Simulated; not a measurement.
# In2As3 at 3 levels of theory: results, times and hardware

In2As3 has 5 atoms, and is taken here with a charge of −1 and with spin multiplicity 1. A run at the PBE0-D4/def2-TZVPD level (274 basis functions) took 11 s, on 4 threads of an Arm Neoverse V2. Every run below took under a minute.

Neighbour distances: In–As 2.86 Å, As–As 2.40 to 2.57 Å. Single points, run with an electronic-structure code. Settings: def2-TZVPD (274 functions); no search from other starts; core potential. Each one ran with 4 threads of an Arm Neoverse V2.

| Method | Energy (hartree) | HOMO–LUMO gap (eV) | Wall time | Notes |
| --- | --- | --- | --- | --- |
| PBE-D4 | −7087.16606 | 1.58 | 4.8 s | started from an earlier run |
| r²SCAN-D4 | −7088.25672 | 1.90 | 11 s | started from an earlier run |
| PBE0-D4 | −7087.33728 | 2.77 | 11 s |  |

No ratio to PBE-D4 is drawn for r²SCAN-D4 or PBE0-D4, because of different settings or a start from an earlier run.

The PBE0-D4 run was launched with `dft run in.yaml --threads 4 --pin off --events-out ev --progress --plain --max-ram 8704MiB`.

Times are wall-clock times, each measured once on a host shared with other jobs, which makes it rough. The times of the program are those of a development build of December 2026. Results belong to these settings; their convergence is not shown here.
